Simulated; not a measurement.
# Timings for AlNH5S: PBE, CCSD(T) and more

AlNH5S has 8 atoms, and is taken here with a charge of +1 and with spin multiplicity 1. A run at the CCSD(T)/def2-TZVPP level (185 basis functions) finished in 28 s, on 2 threads of an Arm Neoverse V1. Every run below took under a minute.

Neighbour distances include: N–S 1.62 Å, Al–N 1.86 Å, S–H 1.36 Å, Al–H 1.56 to 1.57 Å. Single points, computed with an electronic-structure code. Settings: def2-TZVPP (185 functions). Each one ran with 2 threads of an Arm Neoverse V1.
- PBE-D4: 2.0 s; energy −697.76161 hartree
- r²SCAN-D4: 4.1 s; energy −698.05207 hartree
- B3LYP-D4: 2.7 s; energy −698.19316 hartree
- PBE0-D4: 2.7 s; energy −697.82181 hartree, HOMO–LUMO gap 7.20 eV
- ωB97M-V: 8.5 s; energy −698.06829 hartree
- CCSD(T) (11 frozen orbitals): 28 s; energy −697.12126 hartree, correlation energy −0.52622 hartree

On like hardware and at like settings, r²SCAN-D4 took about 2.1 times as long as PBE-D4, ωB97M-V about 4.3 times and CCSD(T) about 14 times.

The CCSD(T) run was launched with `dft run in.yaml --threads 2 --pin off --events-out ev --progress --plain --max-ram 4352MiB`.

Each time is the wall time of a single run on a host shared with other jobs, which makes it rough. The times of the program are those of a development build of December 2026. Unless noted, its times include a search for a lower state from other starts. Results belong to these settings; their convergence is not shown here.
